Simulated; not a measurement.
# What r²SCAN and CCSD(T) cost for BSiH2OCl

BSiH2OCl (SMILES BO[Si]Cl) has 6 atoms, and is taken here as neutral and with spin multiplicity 1. A run at the CCSD(T)/def2-TZVP level (148 basis functions) needed 45 s, on 1 thread of an AMD EPYC 7R43 (Zen 3). Every run below took under a minute.

Neighbour distances: Si–Cl 2.12 Å, Si–O 1.66 Å, B–O 1.35 Å, B–H 1.21 Å. Single points, computed with an electronic-structure code. Hardware for each run: 1 thread of an AMD EPYC 7R43 (Zen 3).

| Method | Basis | Energy (hartree) | Correlation energy (hartree) | HOMO–LUMO gap (eV) | Dipole (D) | Wall time | Notes |
| --- | --- | --- | --- | --- | --- | --- | --- |
| PBE0 | def2-TZVPD (184 functions) | −850.73021 | – | 5.48 | 1.19 | 8.1 s | also forces |
| CCSD(T) | def2-TZVP (148 functions) | −849.98208 | −0.67307 | – | – | 45 s | 12 frozen orbitals |

No ratio is drawn from the two times, since the runs differ in settings.

Another geometry was used too. Neighbour distances: Si–Cl 2.06 Å, Si–O 1.61 Å, B–O 1.31 Å, B–H 1.18 Å. Single point, computed with an electronic-structure code. Settings: def2-SVP (74 functions); no search from other starts. r²SCAN-D4 took 2.2 s on 1 thread of an AMD EPYC 7R43 (Zen 3). Result: energy −850.62295 hartree, HOMO–LUMO gap 3.88 eV.

The CCSD(T)/def2-TZVP run was launched with `dft run input.yaml --threads 1 --pin off --max-ram 2610MiB --events-out events.jsonl --progress --plain --runs-dir runs`.

Each time is the wall time of a single run on a shared host, where other jobs can slow it. The times of the program are those of a development build of December 2026. Unless noted, its times include a search for a lower state from other starts. Results belong to these settings; their convergence is not shown here.
